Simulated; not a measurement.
# CH3AlOS: results and run times by method

CH3AlOS has 7 atoms, and is taken here as neutral and with spin multiplicity 1. A geometry optimisation at the PBE0-D4/def2-TZVP level (154 basis functions) needed 79 s, on 2 threads of an Arm Neoverse V2. Every run below took under five minutes.

Neighbour distances at the start include: S–O 1.91 Å, C–S 1.77 Å, Al–C 2.06 Å, C–O 1.27 Å. Geometry optimisation, computed with an electronic-structure code. Settings: def2-TZVP (154 functions). PBE0-D4 took 79 s on 2 threads of an Arm Neoverse V2. Result: energy −755.36697 hartree, dipole 1.34 D.

Neighbour distances at the start include: S–O 1.81 Å, C–S 2.11 Å, Al–C 1.92 Å, C–O 1.71 Å. Geometry optimisation, computed with an electronic-structure code. Settings: def2-SVP (79 functions). PBE-D4 took 31 s on 2 threads of an Arm Neoverse V2. Result: energy −754.89613 hartree, dipole 2.68 D.

The PBE0-D4/def2-TZVP run was launched with `dft run in.yaml --threads 2 --pin off --events-out ev --progress --plain --max-ram 4352MiB`.

Times are wall-clock times, each measured once on a host shared with other jobs, which makes it rough. The times of the program are those of a development build of December 2026. Unless noted, its times include a search for a lower state from other starts. Results belong to these settings; their convergence is not shown here.
